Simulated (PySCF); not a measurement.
# What CAM-B3LYP and PBE0 cost for PH5Se

PH5Se (SMILES P.[SeH2]) has 7 atoms, and is taken here as neutral and with spin multiplicity 1. An NMR calculation at the PBE0/pcSseg-2 level (176 basis functions) finished in 25 s in PySCF, on 1 thread of an Arm Neoverse N1.

Neighbour distances: Se–H 1.47 Å, P–H 1.42 Å. No bond of normal length joins H2Se and PH3, which come within 2.87 Å. TDDFT calculation with polarisability, computed with PySCF 2.14.0 (with in-house routines). Settings: def2-TZVPD (145 functions); density fitting. CAM-B3LYP (6 singlets and 2 triplets) took 18 s on 1 thread of an Arm Neoverse N1. Result: lowest singlet excitation 5.26 eV, HOMO–LUMO gap 8.81 eV.

The geometry is the same as above. NMR calculation with field gradients, run with PySCF 2.14.0 (with in-house routines). Settings: pcSseg-2 (176 functions); density fitting. PBE0 took 25 s on 1 thread of an Arm Neoverse N1. Result: mean H shielding 29.68 ppm, HOMO–LUMO gap 7.00 eV.

Times are wall-clock times, each measured once on a host shared with other jobs, which makes it rough. Results belong to these settings; their convergence is not shown here.
